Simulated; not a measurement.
# Timings for C10H15N5: PBE, MP2 and more

C10H15N5 (SMILES CCCCn1cc[n+](C)c1.N#C[N-]C#N) has 30 atoms, and is taken here as neutral and with spin multiplicity 1. A run at the MP2/def2-SVP level (285 basis functions) finished in 19 s, on 4 threads of an AMD EPYC 7R43 (Zen 3), building on an earlier run. Every run below took under a minute.

Neighbour distances: C–N 1.18 to 1.47 Å, C–C 1.37 to 1.53 Å, C–H 1.09 to 1.11 Å. No bond of normal length joins C8H15N2 and C2N3, which come within 2.26 Å. Single points, run with an electronic-structure code. Settings: no search from other starts. Hardware for each run: 4 threads of an AMD EPYC 7R43 (Zen 3).
- PBE-D4 (def2-SVP, 285 functions; started from an earlier run): 7.5 s; energy −662.52833 hartree, HOMO–LUMO gap 2.32 eV
- r²SCAN-D4 (def2-TZVP, 555 functions; started from an earlier run; also forces): 35 s; energy −663.67685 hartree, HOMO–LUMO gap 2.90 eV, dipole 10.15 D
- HF (6-31G, 165 functions): 5.5 s; energy −659.28100 hartree, HOMO–LUMO gap 10.98 eV
- B3LYP-D4 (6-31G, 165 functions): 7.5 s; energy −663.63507 hartree, HOMO–LUMO gap 3.90 eV
- PBE0-D4 (def2-SVP, 285 functions; started from an earlier run): 15 s; energy −662.56970 hartree, HOMO–LUMO gap 4.46 eV
- MP2 (def2-SVP, 285 functions; 15 frozen orbitals; started from an earlier run): 19 s; energy −661.27351 hartree, correlation energy −2.16967 hartree

On like hardware and at like settings, B3LYP-D4/6-31G took about 1.4 times as long as HF/6-31G. No ratio to HF/6-31G is drawn for PBE0-D4/def2-SVP or MP2/def2-SVP, since the runs differ in settings.

The MP2/def2-SVP run was launched with `dft run in.yaml --threads 4 --pin off --events-out ev --progress --plain --max-ram 6963MiB`.

Times are wall-clock times, each measured once on a shared host, where other jobs can slow it. The times of the program are those of a development build of December 2026. Results belong to these settings; their convergence is not shown here.
